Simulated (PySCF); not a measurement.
What PBE and CCSD(T) cost for SnH2OCl4

SnH2OCl4 has 8 atoms, and is taken here as neutral and with spin multiplicity 1. A run at the CCSD(T)/def2-SVP level (122 basis functions) took 2.5 min in PySCF, on 2 threads of an Intel Xeon Platinum 8259CL (Cascade Lake).

Neighbour distances: Sn–Cl 2.29 to 2.32 Å, Sn–O 2.49 Å, O–H 0.96 Å. Single points, computed with PySCF 2.14.0. Settings: density fitting; core potential. Each run used 2 threads of an Intel Xeon Platinum 8259CL (Cascade Lake).

Method     Basis                       Energy (hartree)  Correlation energy (hartree)  HOMO–LUMO gap (eV)  Dipole (D)  Wall time  Notes
PBE-D4     def2-TZVPP (277 functions)  −2130.99120       –                             3.82                3.91        40 s
SVWN5      def2-TZVPP (277 functions)  −2125.02571       –                             3.66                3.92        31 s
r²SCAN-D4  def2-TZVPP (277 functions)  −2131.74651       –                             4.34                4.04        54 s
B3LYP-D4   def2-TZVPP (277 functions)  −2131.95933       –                             5.54                3.98        24 s
PBE0-D4    def2-TZVPP (277 functions)  −2131.14660       –                             6.13                4.02        24 s
ωB97M-V    def2-TZVPP (277 functions)  −2131.66017       –                             10.45               4.04        2.0 min
B2PLYP     def2-TZVPP (277 functions)  −2131.03787       –                             –                   –           25 s       25 frozen orbitals
MP2        def2-TZVPP (277 functions)  −2128.98698       −1.32578                      –                   –           10 s       25 frozen orbitals
CCSD(T)    def2-SVP (122 functions)    −2127.82953       −0.90818                      –                   –           2.5 min    25 frozen orbitals

On like hardware and at like settings, ωB97M-V/def2-TZVPP took about 3.0 times as long as PBE-D4/def2-TZVPP, B2PLYP/def2-TZVPP about 0.63 times and MP2/def2-TZVPP about 0.26 times. A ratio under one can come from fewer iterations or a quieter host. No ratio to PBE-D4/def2-TZVPP is drawn for CCSD(T)/def2-SVP, since the runs differ in settings.

The CCSD(T)/def2-SVP run was launched with:
    python input.py

Each time is the wall time of a single run on a host shared with other jobs, which makes it rough. Results belong to these settings; their convergence is not shown here.
